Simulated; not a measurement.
# How long does r²SCAN take for AlSnSiH4?

AlSnSiH4 (SMILES [SiH2][AlH][SnH]) has 7 atoms, and is taken here as neutral and with spin multiplicity 2. A run at the r²SCAN-D4/def2-SVP level (82 basis functions) needed 5.1 s, on 1 thread of an Intel Xeon Platinum 8488C (Sapphire Rapids). Every run below took under ten seconds.

Neighbour distances include: Al–Sn 2.56 Å, Al–Si 2.45 Å, Sn–H 1.83 Å, Si–H 1.49 Å. Single points, computed with an electronic-structure code. Settings: unrestricted. Each one ran with 1 thread of an Intel Xeon Platinum 8488C (Sapphire Rapids).
- r²SCAN-D4 (def2-SVP, 82 functions; no search from other starts; core potential): 5.1 s; energy −748.39241 hartree
- HF (STO-3G, 49 functions): 6.0 s; energy −6490.10310 hartree

No cost ratio is given, since the runs differ in settings. ⟨S²⟩ of the unrestricted determinant reaches 1.13, against 0.75 for a pure spin state.

The r²SCAN-D4/def2-SVP run was launched with `dft run input.yaml --threads 1 --pin off --max-ram 2610MiB --events-out events.jsonl --progress --plain --runs-dir runs`.

Times are wall-clock times, each measured once on a shared host, where other jobs can slow it. The program was a development build of December 2026, and later builds may differ in speed. Unless noted, its times include a search for a lower state from other starts. The results hold for the settings shown, and need not be converged.
